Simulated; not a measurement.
# C6H9F2 at 2 levels of theory: results, times and hardware

C6H9F2 (SMILES CC[C+](C)C=C(F)F) has 17 atoms, and is taken here with a charge of +1 and with spin multiplicity 3, which need not be its ground state. A run at the PBE0/def2-SVPD level (238 basis functions) needed 11 s, on 4 threads of an Arm Neoverse V1. Every run below took under a minute.

Neighbour distances: C–F 1.27 Å, C–C 1.38 to 1.54 Å, C–H 1.09 to 1.11 Å. Single point, run with an electronic-structure code. Settings: def2-SVPD (238 functions); unrestricted. PBE0 took 11 s on 4 threads of an Arm Neoverse V1. Result: energy −432.55446 hartree.

Another geometry was used too. Neighbour distances: C–F 1.29 to 1.30 Å, C–C 1.36 to 1.55 Å, C–H 1.08 to 1.10 Å. Single point, run with an electronic-structure code. Settings: def2-SVP (157 functions); unrestricted; no search from other starts. r²SCAN-D4 took 4.2 s on 4 threads of an Arm Neoverse V1. Result: energy −432.77880 hartree.

The PBE0/def2-SVPD run was launched with `dft run input.yaml --threads 4 --pin off --max-ram 7830MiB --events-out events.jsonl --progress --plain --runs-dir runs`.

Times are wall-clock times, each measured once on a shared host, where other jobs can slow it. The program was a development build of December 2026, and later builds may differ in speed. Unless noted, its times include a search for a lower state from other starts. Results belong to these settings; their convergence is not shown here.
